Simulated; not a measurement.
# The cost of calculations on CsRhBAs3

The system is a crystal of composition CsRhBAs3. A run at the r²SCAN level (6 atoms, 10×6×6 k mesh) finished in 47 s, on 1 thread of an Intel Xeon 6975P-C (Granite Rapids). Every run below took under five minutes.

Starting cell: 6 atoms, space group Amm2, edges of 3.533, 7.352 and 7.352 Å, angles of 57.8°, 90° and 90°, 26.92 Å³ per atom. Relaxation of cell and atoms, computed with an electronic-structure code. Settings: plane waves to 420 eV with PAW; a 10×6×6 k mesh; no spin polarisation. PBE took 3.5 min on 1 thread of an Intel Xeon 6975P-C (Granite Rapids). Result: relaxed volume 27.14 Å³/atom, no gap.

Another cell: 6 atoms, space group Amm2, edges of 3.503, 7.472 and 7.472 Å, angles of 56.3°, 90° and 90°, 27.14 Å³ per atom. Single point with forces and stress, run with an electronic-structure code. Settings: plane waves to 500 eV with PAW; a 10×6×6 k mesh; no spin polarisation. r²SCAN took 47 s on 1 thread of an Intel Xeon 6975P-C (Granite Rapids). Result: no gap, pressure −1.4 GPa, largest force 0.455 eV/Å.

The r²SCAN run was launched with `dft run input.yaml --threads 1 --pin off --max-ram 2560MiB --backend cpu --events-out ev --progress --plain --runs-dir out`.

Each time is the wall time of a single run on a host shared with other jobs, which makes it rough. The program was a development build of December 2026, and later builds may differ in speed. Results belong to these settings; their convergence is not shown here.
